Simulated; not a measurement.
What PBE and RPA@PBE cost for RuAl2

RuAl2 has 3 atoms, and is taken here with a charge of −1 and with spin multiplicity 2. A run at the RPA@PBE/def2-TZVPD level (126 basis functions) needed 3.0 s, on 4 threads of an Arm Neoverse V1, building on an earlier run. Every run below took under a minute.

Neighbour distances: Ru–Al 2.28 Å, Al–Al 2.80 Å. Single points, computed with an electronic-structure code. Settings: def2-TZVPD (126 functions); unrestricted; no search from other starts; core potential; started from an earlier run. Each one ran with 4 threads of an Arm Neoverse V1.

Method        Energy (hartree)  Correlation energy (hartree)  Wall time  Notes
PBE-D4        −579.58229        –                             2.1 s      also forces
r²SCAN-D4     −579.78766        –                             6.0 s
HF            −577.93706        –                             7.0 s
CAM-B3LYP-D4  −579.73014        –                             7.0 s
r²SCANh-D4    −579.75498        –                             14 s
ωB97M-V       −579.65156        –                             30 s
MP2           −578.51684        −0.57977                      4.2 s      10 frozen orbitals
RPA@PBE       −578.81788        −0.98862                      3.0 s      10 frozen orbitals

No ratio to PBE-D4 is drawn for the higher levels, since the runs differ in settings. The highest filled level lies above zero in at least one run, where the extra charge is then held only by the finite basis. ⟨S²⟩ of the unrestricted determinant reaches 2.82, against 0.75 for a pure spin state.

The RPA@PBE run was launched with:
    dft run in.yaml --threads 4 --pin off --events-out ev --progress --plain --max-ram 3916MiB

Times are wall-clock times, each measured once on a shared host, where other jobs can slow it. The times of the program are those of a development build of December 2026. The results hold for the settings shown, and need not be converged.
